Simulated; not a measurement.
How long does CCSD(T) take for C2H8N2OSi2?

C2H8N2OSi2 (SMILES N[SiH2]C#C[SiH](N)O) has 15 atoms, and is taken here as neutral and with spin multiplicity 1. A run at the CCSD(T)/def2-TZVPP level (351 basis functions) finished in 9.5 s, on one NVIDIA H100 GPU and 2 threads of an AMD EPYC 7R13 (Zen 3).

Neighbour distances include: Si–O 1.64 Å, Si–N 1.70 to 1.71 Å, Si–C 1.83 to 1.84 Å, C–C 1.22 Å. Single points, computed with an electronic-structure code. Hardware for each run: one NVIDIA H100 GPU and 2 threads of an AMD EPYC 7R13 (Zen 3).

Method     Basis                       Energy (hartree)  Correlation energy (hartree)  HOMO–LUMO gap (eV)  Dipole (D)  Wall time  Notes
PBE-D4     def2-TZVPP (351 functions)  −844.33862        –                             4.67                0.79        4.0 s      also forces
r²SCAN-D4  def2-TZVPP (351 functions)  −844.75766        –                             5.19                0.81        3.9 s      also forces
PBE0-D4    def2-TZVPP (351 functions)  −844.40859        –                             6.95                –           4.0 s
ωB97M-V    def2-TZVPP (351 functions)  −844.81718        –                             11.16               0.83        4.3 s      also forces
ωB97X-V    def2-TZVPP (351 functions)  −844.77499        –                             11.48               –           3.3 s
B2PLYP     def2-TZVPP (351 functions)  −844.51538        –                             –                   –           4.6 s      15 frozen orbitals
MP2        def2-QZVPP (665 functions)  −843.57593        −1.29076                      –                   –           4.6 s      15 frozen orbitals
CCSD(T)    def2-TZVPP (351 functions)  −843.55341        −1.29926                      –                   –           9.5 s      15 frozen orbitals

No ratio to PBE-D4/def2-TZVPP is drawn for the higher levels, because of different settings or a GPU on a shared host.

The CCSD(T)/def2-TZVPP run was launched with:
    dft run in.yaml --threads 2 --pin off --events-out ev --progress --plain --max-ram 20480MiB --backend cuda --devices 0, --max-vram 18GiB

Each time is the wall time of a single run on a shared host, where other jobs can slow it. Other jobs may have used the GPU too. The program was a development build of December 2026, and later builds may differ in speed. Unless noted, its times include a search for a lower state from other starts. Results belong to these settings; their convergence is not shown here.
